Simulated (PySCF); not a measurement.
The cost of calculations on CH7ClFPSi2

CH7ClFPSi2 (SMILES FC(Cl)[SiH2][SiH2]P) has 13 atoms, and is taken here as neutral and with spin multiplicity 1. An NMR calculation at the PBE0/pcSseg-1 level (165 basis functions) took 10 s in PySCF, on 1 thread of an AMD EPYC 9R45 (Zen 5). Every run below took under a minute.

Neighbour distances include: Si–P 2.24 Å, Si–Si 2.33 Å, C–Cl 1.79 Å, Si–C 1.94 Å. NMR calculations, run with PySCF 2.14.0 (with in-house routines). Settings: density fitting. Each one ran with 1 thread of an AMD EPYC 9R45 (Zen 5).

Method     Basis                         Mean C shielding (ppm)  Mean H shielding (ppm)  HOMO–LUMO gap (eV)  Wall time  Notes
OPBE       pcSseg-1 (165 functions)      77.8                    27.78                   5.04                14 s
BHandHLYP  aug-pcSseg-1 (247 functions)  79.3                    28.19                   8.32                19 s       also field gradients
PBE0       pcSseg-1 (165 functions)      77.0                    27.94                   6.79                10 s       also field gradients

No ratio to OPBE/pcSseg-1 is drawn for BHandHLYP/aug-pcSseg-1 or PBE0/pcSseg-1, since the runs differ in settings.

Each time is the wall time of a single run on a shared host, where other jobs can slow it. The results hold for the settings shown, and need not be converged.
